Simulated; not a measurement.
The cost of calculations on Ti7Si16

The system is a supercell of composition Ti7Si16. A run at the r²SCAN level (23 atoms, 5×3×3 k mesh) needed 75 s, on 4 threads of an Intel Xeon Platinum 8259CL (Cascade Lake). Every run below took under five minutes.

Cell: 23 atoms, edges of 5.950, 9.814 and 9.568 Å, angles of 75.7°, 53.1° and 51.2°, 14.80 Å³ per atom. Single points with forces, run with an electronic-structure code. Settings: a 5×3×3 k mesh; no spin polarisation. Each one ran with 4 threads of an Intel Xeon Platinum 8259CL (Cascade Lake).

Method  Basis                         Gap (eV)  Largest force (eV/Å)  Wall time
LDA     PAW (an earlier set), 420 eV  none      0.164                 27 s
PBEsol  PAW (an earlier set), 420 eV  none      0.081                 30 s
r²SCAN  PAW (an earlier set), 500 eV  none      0.139                 75 s

No ratio to LDA is drawn for r²SCAN, since the runs differ in settings.

The r²SCAN run was launched with:
    dft run input.yaml --threads 4 --pin off --max-ram 9420MiB --backend cpu --events-out ev --progress --plain --runs-dir out

Each time is the wall time of a single run on a host shared with other jobs, which makes it rough. The program was a development build of December 2026, and later builds may differ in speed. The results hold for the settings shown, and need not be converged.
